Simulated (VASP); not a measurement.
# Co2Au2O4: results and run times by method

The system is a slab of composition Co2Au2O4. A run at the r²SCAN level (8 atoms, 3×6×1 shifted k mesh) took 12 min in VASP, with 1 MPI rank on an Intel Xeon.

Cell: 8 atoms, edges of 7.068, 2.933 and 12.749 Å, angles of 90°, 90° and 90.7°. Single point with forces, stress and fields on a grid, computed with VASP 6.6.1. Settings: plane waves to 580 eV with PAW (Au, Co, O); a 3×6×1 shifted k mesh; no spin polarisation. r²SCAN took 12 min with 1 MPI rank on an Intel Xeon. Result: no gap, largest force 4.370 eV/Å.

The forces show that the atoms are well away from equilibrium. The time of r²SCAN includes a first step with PBE, which took 3.5 min.

Another structure of this composition: 8 atoms, edges of 2.885, 2.885 and 27.082 Å, angles of 90°, 90° and 120°. Single point with forces, stress, populations and fields on a grid, run with VASP 6.6.1. Settings: plane waves to 520 eV with PAW (Au, Co, O); a 21×21×1 k mesh; spin-polarised. PBE took 42 min with 1 MPI rank on an AMD EPYC (Zen 5). Result: no gap, largest force 1.551 eV/Å, net moment 0.06 μB.

The forces show that the atoms are well away from equilibrium.

Each step of the r²SCAN run was launched with `mpirun -np 1 vasp_std > vasp.out`.

Each time is the wall time of a single run on a host shared with other jobs, which makes it rough. The 3×6×1 mesh is coarse, and a denser one would cost more. The results hold for the settings shown, and need not be converged.
